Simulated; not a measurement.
How long does CCSD(T) take for CH5ClMgO?

CH5ClMgO has 9 atoms, and is taken here as neutral and with spin multiplicity 1. A run at the CCSD(T)/def2-TZVPP level (206 basis functions) took 76 s, on 4 threads of an Arm Neoverse V1. Every run below took under five minutes.

Neighbour distances include: Mg–Cl 2.25 Å, Mg–O 2.07 Å, Mg–C 2.08 Å, O–H 0.96 to 0.97 Å. The geometry need not be a minimum. Single points, computed with an electronic-structure code. Hardware for each run: 4 threads of an Arm Neoverse V1.

Method     Basis                       Energy (hartree)  Correlation energy (hartree)  HOMO–LUMO gap (eV)  Wall time  Notes
LDA        def2-TZVPP (206 functions)  −773.40244        –                             –                   0.85 s
PBE-D4     def2-TZVPP (206 functions)  −776.33064        –                             –                   1.4 s
B97M-V     def2-TZVPP (206 functions)  −776.59870        –                             –                   6.5 s
r²SCAN-D4  def2-TZVPP (206 functions)  −776.66584        –                             –                   2.9 s
HF         STO-3G (33 functions)       −765.98890        –                             –                   0.10 s
B3LYP-D4   def2-TZVPP (206 functions)  −776.83650        –                             –                   1.7 s
PBE0-D4    def2-TZVPP (206 functions)  −776.39707        –                             6.12                1.8 s
ωB97M-V    def2-TZVPP (206 functions)  −776.69618        –                             –                   6.0 s
PBE-QIDH   def2-TZVPP (206 functions)  −776.26496        –                             –                   3.2 s      8 frozen orbitals
MP2        def2-QZVPP (397 functions)  −775.87528        −0.92979                      –                   10 s       8 frozen orbitals
RPA@PBE    def2-TZVPP (206 functions)  −776.21689        −1.33552                      –                   3.5 s      8 frozen orbitals
CCSD(T)    def2-TZVPP (206 functions)  −775.82185        −0.90410                      –                   76 s       8 frozen orbitals

With matching settings and hardware, PBE-QIDH/def2-TZVPP took about 2.3 times as long as PBE-D4/def2-TZVPP, RPA@PBE/def2-TZVPP about 2.5 times and CCSD(T)/def2-TZVPP about 54 times. No ratio to PBE-D4/def2-TZVPP is drawn for MP2/def2-QZVPP, since the runs differ in settings.

The CCSD(T)/def2-TZVPP run was launched with:
    dft run in.yaml --threads 4 --pin off --events-out ev --progress --plain --max-ram 9574MiB

Each time is the wall time of a single run on a host shared with other jobs, which makes it rough. The times of the program are those of a development build of December 2026. Unless noted, its times include a search for a lower state from other starts. Results belong to these settings; their convergence is not shown here.
